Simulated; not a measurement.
# Timings for C5H6N2S: r²SCAN, CCSD(T) and more

C5H6N2S (SMILES C=Cc1n[nH]cc1S) has 14 atoms, and is taken here as neutral and with spin multiplicity 1. A run at the CCSD(T)/def2-SVP level (146 basis functions) took 60 s, on 2 threads of an Arm Neoverse V2. Every run below took under five minutes.

Neighbour distances include: C–S 1.77 Å, N–N 1.34 Å, C–N 1.34 to 1.36 Å, C–C 1.34 to 1.46 Å. Single points, computed with an electronic-structure code. Hardware for each run: 2 threads of an Arm Neoverse V2.
- MP2 (def2-TZVPP, 343 functions; 12 frozen orbitals): 20 s; energy −700.70537 hartree, correlation energy −1.37446 hartree
- CCSD(T) (def2-SVP, 146 functions; 12 frozen orbitals): 60 s; energy −700.06957 hartree, correlation energy −1.21421 hartree

No ratio is drawn from the two times, since the runs differ in settings.

Another geometry was used too. Neighbour distances include: C–S 1.76 Å, N–N 1.32 Å, C–N 1.33 to 1.35 Å, C–C 1.33 to 1.44 Å. Single point, run with an electronic-structure code. Settings: def2-SVP (146 functions); no search from other starts. r²SCAN-D4 took 2.9 s on 2 threads of an Arm Neoverse V2. Result: energy −701.24825 hartree, HOMO–LUMO gap 3.84 eV.

The CCSD(T)/def2-SVP run was launched with `dft run input.yaml --threads 2 --pin off --max-ram 5220MiB --events-out events.jsonl --progress --plain --runs-dir runs`.

Each time is the wall time of a single run on a host shared with other jobs, which makes it rough. The times of the program are those of a development build of December 2026. Unless noted, its times include a search for a lower state from other starts. The results hold for the settings shown, and need not be converged.
